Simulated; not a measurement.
# C5H5N at 3 levels of theory: results, times and hardware

C5H5N (SMILES CCC#CC#N) has 11 atoms, and is taken here as neutral and with spin multiplicity 1. A run at the CCSD(T)/def2-SVP level (109 basis functions) needed 20 s, on 2 threads of an Intel Xeon at 2.5 GHz (Skylake/Cascade Lake). Every run below took under a minute.

Neighbour distances: C–N 1.17 Å, C–C 1.22 to 1.53 Å, C–H 1.10 to 1.11 Å. Single points, run with an electronic-structure code. Hardware for each run: 2 threads of an Intel Xeon at 2.5 GHz (Skylake/Cascade Lake).
- MP2 (def2-TZVPP, 256 functions; 6 frozen orbitals): 17 s; energy −247.70257 hartree, correlation energy −0.98419 hartree
- CCSD(T) (def2-SVP, 109 functions; 6 frozen orbitals): 20 s; energy −247.32640 hartree, correlation energy −0.88503 hartree

No cost ratio is given, since the runs differ in settings.

Another geometry was used too. Neighbour distances: C–N 1.15 Å, C–C 1.21 to 1.53 Å, C–H 1.09 Å. Single point, computed with an electronic-structure code. Settings: def2-SVP (109 functions); no search from other starts. r²SCAN-D4 took 2.9 s on 2 threads of an Intel Xeon at 2.5 GHz (Skylake/Cascade Lake). Result: energy −247.87610 hartree, HOMO–LUMO gap 5.52 eV.

The CCSD(T)/def2-SVP run was launched with `dft run input.yaml --threads 2 --pin off --max-ram 5220MiB --events-out events.jsonl --progress --plain --runs-dir runs`.

Each time is the wall time of a single run on a host shared with other jobs, which makes it rough. The program was a development build of December 2026, and later builds may differ in speed. Unless noted, its times include a search for a lower state from other starts. The results hold for the settings shown, and need not be converged.
